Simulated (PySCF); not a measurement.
# What ωB97X and PBE0 cost for C4H11BFO2

C4H11BFO2 (SMILES CC(C)O[B-](C)(O)F) has 19 atoms, and is taken here with a charge of −1 and with spin multiplicity 1. An NMR calculation at the PBE0/pcSseg-1 level (191 basis functions) needed 27 s in PySCF, on 1 thread of an Intel Xeon Platinum 8488C (Sapphire Rapids). Every run below took under a minute.

Neighbour distances include: B–F 1.47 Å, C–O 1.39 Å, B–O 1.46 to 1.48 Å, C–C 1.53 Å. NMR calculation, computed with PySCF 2.14.0 (with in-house routines). Settings: pcSseg-1 (191 functions); density fitting. PBE0 took 27 s on 1 thread of an Intel Xeon Platinum 8488C (Sapphire Rapids). Result: mean C shielding 152.8 ppm, mean H shielding 30.78 ppm, HOMO–LUMO gap 7.53 eV.

The geometry is the same as above. Single point, computed with PySCF 2.14.0 (with in-house routines). Settings: ma-def2-SVP (199 functions); density fitting; continuum solvent, tetrahydrofuran. ωB97X-D3(BJ) took 16 s on 1 thread of an Intel Xeon Platinum 8488C (Sapphire Rapids). Result: energy −434.31535 hartree, HOMO–LUMO gap 10.62 eV.

Each time is the wall time of a single run on a host shared with other jobs, which makes it rough. The results hold for the settings shown, and need not be converged.
